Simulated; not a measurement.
The cost of calculations on CH5InO2

CH5InO2 (SMILES O[CH2][InH][OH]) has 9 atoms, and is taken here as neutral and with spin multiplicity 3, which need not be its ground state. A run at the PBE-QIDH/ANO-RCC-VTZP level (228 basis functions) needed 63 s, on 4 threads of an Arm Neoverse V1.

Neighbour distances include: In–O 2.02 Å, In–C 2.16 Å, C–O 1.40 Å, In–H 1.71 Å. Single point, run with an electronic-structure code. Settings: ANO-RCC-VTZP (228 functions); unrestricted. PBE-QIDH (21 frozen orbitals) took 63 s on 4 threads of an Arm Neoverse V1. Result: energy −6071.37902 hartree.

Another geometry was used too. Neighbour distances include: In–O 2.01 Å, In–C 2.13 Å, C–O 1.44 Å, In–H 1.65 Å. The geometry need not be a minimum. Single point with forces, run with an electronic-structure code. Settings: def2-SVPD (138 functions); unrestricted; core potential. HSE06-D4 took 11 s on 4 threads of an Arm Neoverse V1. Result: energy −381.15725 hartree, dipole 2.39 D.

The PBE-QIDH/ANO-RCC-VTZP run was launched with:
    dft run in.yaml --threads 4 --pin off --events-out ev --progress --plain --max-ram 10444MiB

Times are wall-clock times, each measured once on a shared host, where other jobs can slow it. The times of the program are those of a development build of December 2026. Unless noted, its times include a search for a lower state from other starts. Results belong to these settings; their convergence is not shown here.
